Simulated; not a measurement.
# The cost of calculations on SiNH

SiNH has 3 atoms, and is taken here with a charge of +1 and with spin multiplicity 4, which need not be its ground state. A run at the full CI/6-31G level (24 basis functions) needed 24 s, on one NVIDIA H100 GPU and 2 threads of an AMD EPYC 7R13 (Zen 3).

Neighbour distances: Si–N 1.70 Å, N–H 1.02 Å. Single points, run with an electronic-structure code. Settings: 6-31G (24 functions).

| Method | Energy (hartree) | Correlation energy (hartree) | Wall time | Hardware | Notes |
| --- | --- | --- | --- | --- | --- |
| LDA | −342.63229 | – | 1.4 s | 1 thread, AMD EPYC 7R13 (Zen 3) | unrestricted |
| PBE | −344.05122 | – | 2.2 s | 1 thread, AMD EPYC 7R13 (Zen 3) | unrestricted |
| r²SCAN | −344.20671 | – | 3.7 s | 1 thread, AMD EPYC 7R13 (Zen 3) | unrestricted |
| HF | −343.45968 | – | 0.46 s | 1 thread, AMD EPYC 7R13 (Zen 3) | unrestricted |
| B3LYP | −344.28222 | – | 0.97 s | 1 thread, AMD EPYC 7R13 (Zen 3) | unrestricted |
| PBE0 | −344.07727 | – | 1.2 s | 1 thread, AMD EPYC 7R13 (Zen 3) | unrestricted |
| ωB97M-V | −344.22337 | – | 3.3 s | 1 thread, AMD EPYC 7R13 (Zen 3) | unrestricted |
| B2PLYP | −344.06308 | – | 2.9 s | 1 thread, AMD EPYC 7R13 (Zen 3) | 6 frozen orbitals; unrestricted |
| RPA@PBE | −343.64558 | −0.20817 | 3.3 s | 1 thread, AMD EPYC 7R13 (Zen 3) | 6 frozen orbitals; unrestricted |
| CCSD(T) | −343.57691 | −0.11724 | 1.9 s | 1 thread, AMD EPYC 7R13 (Zen 3) | 6 frozen orbitals; unrestricted |
| full CI | −343.58125 | – | 24 s | 1 × NVIDIA H100 + 2 threads, AMD EPYC 7R13 (Zen 3) | 6 frozen orbitals; restricted open-shell |

No ratio to PBE is drawn for the higher levels, because of different hardware or settings or searches for a lower state. The T1 diagnostic reaches 0.070, so coupled cluster is less dependable here than usual.

The full CI run was launched with `dft run in.yaml --threads 2 --pin off --events-out ev --progress --plain --max-ram 24576MiB --backend cuda --devices 0, --max-vram 18GiB`.

Times are wall-clock times, each measured once on a host shared with other jobs, which makes it rough. Other jobs may have used the GPU too. The program was a development build of December 2026, and later builds may differ in speed. Unless noted, its times include a search for a lower state from other starts. The results hold for the settings shown, and need not be converged.
